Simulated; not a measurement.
# The cost of calculations on Sb3Se3

Sb3Se3 has 6 atoms, and is taken here with a charge of +1 and with spin multiplicity 1. A run at the RPA@PBE/def2-TZVP level (294 basis functions) took 16 s, on 4 threads of an AMD EPYC 7B13 (Zen 3), building on an earlier run.

Neighbour distances: Sb–Sb 2.94 Å, Sb–Se 2.55 to 2.77 Å. Single points, run with an electronic-structure code. Settings: def2-TZVP (294 functions); no search from other starts; core potential; started from an earlier run. Hardware for each run: 4 threads of an AMD EPYC 7B13 (Zen 3).

| Method | Energy (hartree) | Correlation energy (hartree) | HOMO–LUMO gap (eV) | Wall time | Notes |
| --- | --- | --- | --- | --- | --- |
| PBE-D4 | −7924.35687 | – | 1.59 | 6.0 s | also forces |
| r²SCAN-D4 | −7925.66010 | – | 1.85 | 10 s |  |
| HF | −7917.27206 | – | 7.87 | 18 s |  |
| HSE06-D4 | −7924.60005 | – | 2.39 | 14 s |  |
| PBE0-D4 | −7924.59361 | – | 3.12 | 17 s |  |
| B2PLYP | −7923.64263 | – | – | 20 s | 39 frozen orbitals |
| MP2 | −7919.08799 | −1.81587 | – | 17 s | 39 frozen orbitals |
| RPA@PBE | −7919.66377 | −2.50505 | – | 16 s | 39 frozen orbitals |

No ratio to PBE-D4 is drawn for the higher levels, since the runs differ in settings.

The RPA@PBE run was launched with `dft run in.yaml --threads 4 --pin off --events-out ev --progress --plain --max-ram 4787MiB`.

Each time is the wall time of a single run on a host shared with other jobs, which makes it rough. The program was a development build of December 2026, and later builds may differ in speed. The results hold for the settings shown, and need not be converged.
